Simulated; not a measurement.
Timings for YHO: PBE, CCSDT(Q) and more

YHO has 3 atoms, and is taken here as neutral and with spin multiplicity 5, which need not be its ground state. A run at the CCSDT(Q)/def2-TZVPP level (101 basis functions) took 2.1 min, on one NVIDIA H100 GPU and 2 threads of an AMD EPYC 7R13 (Zen 3). Every run below took under five minutes.

Neighbour distances: Y–O 1.98 Å, O–H 0.95 Å. Single points, computed with an electronic-structure code. Settings: def2-TZVPP (101 functions); unrestricted; core potential.

Method    Energy (hartree)  Correlation energy (hartree)  Wall time  Hardware                                            Notes
BLYP      −113.86895        –                             27 s       1 × NVIDIA H100 + 2 threads, AMD EPYC 7R13 (Zen 3)
PBE       −113.83731        –                             12 s       1 × NVIDIA H100 + 2 threads, AMD EPYC 7R13 (Zen 3)
r²SCAN    −113.89961        –                             21 s       1 × NVIDIA H100 + 2 threads, AMD EPYC 7R13 (Zen 3)
HF        −113.18454        –                             13 s       1 thread, AMD EPYC 7R13 (Zen 3)
B3LYP     −113.92710        –                             28 s       1 × NVIDIA H100 + 2 threads, AMD EPYC 7R13 (Zen 3)
PBE0      −113.82721        –                             18 s       1 × NVIDIA H100 + 2 threads, AMD EPYC 7R13 (Zen 3)
ωB97M-V   −113.80256        –                             52 s       1 × NVIDIA H100 + 2 threads, AMD EPYC 7R13 (Zen 3)
B2PLYP    −113.71568        –                             25 s       1 × NVIDIA H100 + 2 threads, AMD EPYC 7R13 (Zen 3)  5 frozen orbitals
RPA@PBE   −113.57315        −0.43500                      14 s       1 × NVIDIA H100 + 2 threads, AMD EPYC 7R13 (Zen 3)  5 frozen orbitals
CCSD(T)   −113.41961        −0.23507                      43 s       1 × NVIDIA H100 + 2 threads, AMD EPYC 7R13 (Zen 3)  5 frozen orbitals
CCSDT(Q)  −113.42130        −0.23675                      2.1 min    1 × NVIDIA H100 + 2 threads, AMD EPYC 7R13 (Zen 3)  5 frozen orbitals

No ratio to PBE is drawn for the higher levels, because of searches for a lower state. CCSDT(Q) lies 1.69 millihartree below CCSD(T).

The CCSDT(Q) run was launched with:
    dft run in.yaml --threads 2 --pin off --events-out ev --progress --plain --max-ram 24576MiB --backend cuda --devices 0, --max-vram 18GiB

Times are wall-clock times, each measured once on a host shared with other jobs, which makes it rough. Other jobs may have used the GPU too. The program was a development build of December 2026, and later builds may differ in speed. Unless noted, its times include a search for a lower state from other starts. Results belong to these settings; their convergence is not shown here.
